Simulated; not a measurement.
# Timings for C2H8BGa: HF and r²SCAN

C2H8BGa (SMILES [BH3-][Ga+][CH2]C) has 12 atoms, and is taken here as neutral and with spin multiplicity 1. A run at the r²SCAN-D4/def2-SVP level (114 basis functions) finished in 1.8 s, on 2 threads of an Arm Neoverse V2. Every run below took under ten seconds.

Neighbour distances include: Ga–C 2.15 Å, Ga–B 2.19 Å, C–C 1.54 Å, C–H 1.09 to 1.10 Å. Single points, run with an electronic-structure code. Each run used 2 threads of an Arm Neoverse V2.

| Method | Basis | Energy (hartree) | Wall time | Notes |
| --- | --- | --- | --- | --- |
| r²SCAN-D4 | def2-SVP (114 functions) | −2030.28026 | 1.8 s | no search from other starts |
| HF | STO-3G (41 functions) | −2004.63397 | 0.44 s |  |

No cost ratio is given, since the runs differ in settings.

The r²SCAN-D4/def2-SVP run was launched with `dft run input.yaml --threads 2 --pin off --max-ram 4350MiB --events-out events.jsonl --progress --plain --runs-dir runs`.

Each time is the wall time of a single run on a shared host, where other jobs can slow it. The times of the program are those of a development build of December 2026. Unless noted, its times include a search for a lower state from other starts. The results hold for the settings shown, and need not be converged.
